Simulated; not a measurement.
# C2FOS: results and run times by method

C2FOS (SMILES O=C=C(F)[S]) has 5 atoms, and is taken here as neutral and with spin multiplicity 2. A run at the MP2/def2-TZVPP level (166 basis functions) took 11 s, on 1 thread of an Arm Neoverse V2. Every run below took under a minute.

Neighbour distances: C–S 1.65 Å, C–F 1.33 Å, C–O 1.16 Å, C–C 1.36 Å. Single points, computed with an electronic-structure code. Settings: unrestricted. Each run used 1 thread of an Arm Neoverse V2.
- PBE0 (def2-TZVPD, 200 functions; also forces): 13 s; energy −649.11853 hartree, dipole 0.90 D
- MP2 (def2-TZVPP, 166 functions; 9 frozen orbitals): 11 s; energy −648.53131 hartree, correlation energy −0.91878 hartree
- CCSD(T) (def2-SVP, 74 functions; 9 frozen orbitals): 7.5 s; energy −647.93365 hartree, correlation energy −0.76917 hartree

No ratio to PBE0/def2-TZVPD is drawn for MP2/def2-TZVPP or CCSD(T)/def2-SVP, since the runs differ in settings.

Another geometry was used too. Neighbour distances: C–S 1.69 Å, C–F 1.34 Å, C–O 1.16 Å, C–C 1.33 Å. Single point, run with an electronic-structure code. Settings: def2-SVP (74 functions); unrestricted; no search from other starts. r²SCAN-D4 took 2.7 s on 1 thread of an Arm Neoverse V2. Result: energy −648.93552 hartree.

The MP2/def2-TZVPP run was launched with `dft run input.yaml --threads 1 --pin off --max-ram 2610MiB --events-out events.jsonl --progress --plain --runs-dir runs`.

Each time is the wall time of a single run on a shared host, where other jobs can slow it. The times of the program are those of a development build of December 2026. Unless noted, its times include a search for a lower state from other starts. Results belong to these settings; their convergence is not shown here.
